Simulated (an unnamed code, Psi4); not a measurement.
How long does CCSD(T) take for GeSiNH5O?

GeSiNH5O (SMILES [NH2][Ge][O][SiH3]) has 9 atoms, and is taken here as neutral and with spin multiplicity 1. A run at the CCSD(T)/def2-TZVPP level (222 basis functions) needed 78 s in the unnamed code, on 4 threads of an Arm Neoverse V2.

Neighbour distances include: Ge–O 1.80 Å, Ge–N 1.81 Å, Si–O 1.63 Å, Si–H 1.49 Å. Single points, computed with the unnamed code. Hardware for each run: 4 threads of an Arm Neoverse V2.

Method      Basis                       Energy (hartree)  Correlation energy (hartree)  HOMO–LUMO gap (eV)  Dipole (D)  Wall time  Notes
BLYP-D4     def2-TZVPP (222 functions)  −2499.67420       –                             4.03                –           1.4 s
revPBE-D4   def2-TZVPP (222 functions)  −2499.38303       –                             4.05                –           1.4 s
B97M-V      def2-TZVPP (222 functions)  −2499.13236       –                             4.45                –           6.0 s
r²SCAN-D4   def2-TZVPP (222 functions)  −2499.52715       –                             4.37                1.93        3.0 s      also forces
HSE06-D4    def2-TZVPP (222 functions)  −2499.08883       –                             5.18                –           2.1 s
PBE0-D4     def2-TZVPP (222 functions)  −2499.10159       –                             5.95                –           1.9 s
r²SCAN0-D4  def2-TZVPP (222 functions)  −2499.48312       –                             6.18                –           3.6 s
PBE-QIDH    def2-TZVPP (222 functions)  −2498.66577       –                             –                   –           3.6 s      16 frozen orbitals
MP2         def2-QZVPP (423 functions)  −2497.86034       −1.11831                      –                   –           13 s       16 frozen orbitals
RPA@PBE     def2-TZVPP (222 functions)  −2497.91943       −1.30620                      –                   –           3.4 s      16 frozen orbitals
CCSD(T)     def2-TZVPP (222 functions)  −2497.55120       −0.86755                      –                   –           78 s       16 frozen orbitals

With matching settings and hardware, PBE-QIDH/def2-TZVPP took about 2.5 times as long as BLYP-D4/def2-TZVPP, RPA@PBE/def2-TZVPP about 2.4 times and CCSD(T)/def2-TZVPP about 56 times. No ratio to BLYP-D4/def2-TZVPP is drawn for r²SCAN-D4/def2-TZVPP or MP2/def2-QZVPP, since the runs differ in settings.

Neighbour distances include: Ge–O 1.80 Å, Ge–N 1.81 Å, Si–O 1.63 Å, Si–H 1.49 Å. Single points, computed with Psi4 1.11. Settings: def2-TZVPP (222 functions); density fitting. Hardware for each run: 2 threads of an Intel Xeon 6975P-C (Granite Rapids).

Method     Energy (hartree)  Correlation energy (hartree)  HOMO–LUMO gap (eV)  Dipole (D)  Notes
PBE-D4     −2499.02000       –                             4.03                1.92
r²SCAN-D4  −2499.52704       –                             4.38                1.93
ωB97M-V    −2499.44855       –                             10.13               1.87
CCSD(T)    −2497.55173       −0.86822                      –                   –           16 frozen orbitals; density fitting for correlation

No ratio to PBE-D4 is drawn for r²SCAN-D4, ωB97M-V or CCSD(T), since the runs differ in settings.

The CCSD(T)/def2-TZVPP (unnamed code) run was launched with:
    dft run in.yaml --threads 4 --pin off --events-out ev --progress --plain --max-ram 10444MiB

Each time is the wall time of a single run on a shared host, where other jobs can slow it. The unnamed code was a development build of December 2026, and later builds may differ in speed. Unless noted, its times include a search for a lower state from other starts. Results belong to these settings; their convergence is not shown here.
